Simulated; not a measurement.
# How long does r²SCAN take for Tl2TeBr6?

The system is a crystal of composition Tl2TeBr6. A run at the r²SCAN level (18 atoms, 4×4×3 k mesh) took 87 s, on 1 thread of an Intel Xeon Platinum 8488C (Sapphire Rapids). Every run below took under five minutes.

Starting cell: 18 atoms, space group P4/mnc, edges of 7.468, 7.468 and 10.682 Å, angles of 90°, 33.10 Å³ per atom. Relaxation of the atoms, run with an electronic-structure code. Further output: populations and field gradients. Settings: plane waves to 420 eV with PAW; a 4×4×3 k mesh; no spin polarisation. PBE took 2.3 min on 1 thread of an Intel Xeon Platinum 8488C (Sapphire Rapids). Result: gap 2.01 eV.

Cell: 18 atoms, space group P4/mnc, edges of 7.468, 7.468 and 10.682 Å, angles of 90°, 33.10 Å³ per atom. Single point with forces, stress, populations, fields on a grid and field gradients, run with an electronic-structure code. Settings: plane waves to 500 eV with PAW; a 4×4×3 k mesh; no spin polarisation. r²SCAN took 87 s on 1 thread of an Intel Xeon Platinum 8488C (Sapphire Rapids). Result: gap 2.20 eV, pressure 0.3 GPa, largest force 0.095 eV/Å.

The r²SCAN run was launched with `dft run input.yaml --threads 1 --pin off --max-ram 3072MiB --backend cpu --events-out ev --progress --plain --runs-dir out`.

Times are wall-clock times, each measured once on a shared host, where other jobs can slow it. The program was a development build of December 2026, and later builds may differ in speed. Gaps are read on the k mesh, which can miss the band edges. Results belong to these settings; their convergence is not shown here.
